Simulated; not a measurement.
# How long does CCSD(T) take for CH4ClF?

CH4ClF (SMILES CCl.F) has 7 atoms, and is taken here as neutral and with spin multiplicity 1. A run at the CCSD(T)/def2-TZVPPD level (196 basis functions) took 45 s, on 2 threads of an Arm Neoverse V2. Every run below took under a minute.

Neighbour distances: C–Cl 1.78 Å, F–H 0.93 Å, C–H 1.09 Å. No bond of normal length joins HF and CH3Cl, which come within 2.17 Å. Single points, computed with an electronic-structure code. Hardware for each run: 2 threads of an Arm Neoverse V2.

| Method | Basis | Energy (hartree) | Correlation energy (hartree) | HOMO–LUMO gap (eV) | Wall time | Notes |
| --- | --- | --- | --- | --- | --- | --- |
| BLYP-D4 | def2-TZVPPD (196 functions) | −600.60963 | – | – | 1.9 s |  |
| PBE-D4 | def2-TZVPPD (196 functions) | −600.29987 | – | – | 1.6 s |  |
| B97M-V | def2-TZVPPD (196 functions) | −600.47939 | – | – | 7.0 s |  |
| r²SCAN-D4 | def2-TZVPPD (196 functions) | −600.53889 | – | – | 3.1 s |  |
| B3LYP-D4 | def2-TZVPPD (196 functions) | −600.66632 | – | – | 2.5 s |  |
| PBE0-D4 | def2-TZVPPD (196 functions) | −600.34333 | – | 8.95 | 2.0 s |  |
| ωB97M-V | def2-TZVPPD (196 functions) | −600.55861 | – | – | 6.5 s |  |
| B2PLYP | def2-TZVPPD (196 functions) | −600.41754 | – | – | 3.5 s | 7 frozen orbitals |
| MP2 | def2-QZVPPD (340 functions) | −599.93602 | −0.70650 | – | 11 s | 7 frozen orbitals |
| CCSD(T) | def2-TZVPPD (196 functions) | −599.91961 | −0.70833 | – | 45 s | 7 frozen orbitals |

On like hardware and at like settings, ωB97M-V/def2-TZVPPD took about 4.1 times as long as PBE-D4/def2-TZVPPD, B2PLYP/def2-TZVPPD about 2.2 times and CCSD(T)/def2-TZVPPD about 28 times. No ratio to PBE-D4/def2-TZVPPD is drawn for MP2/def2-QZVPPD, since the runs differ in settings.

The CCSD(T)/def2-TZVPPD run was launched with `dft run in.yaml --threads 2 --pin off --events-out ev --progress --plain --max-ram 5222MiB`.

Each time is the wall time of a single run on a host shared with other jobs, which makes it rough. The program was a development build of December 2026, and later builds may differ in speed. Unless noted, its times include a search for a lower state from other starts. The results hold for the settings shown, and need not be converged.
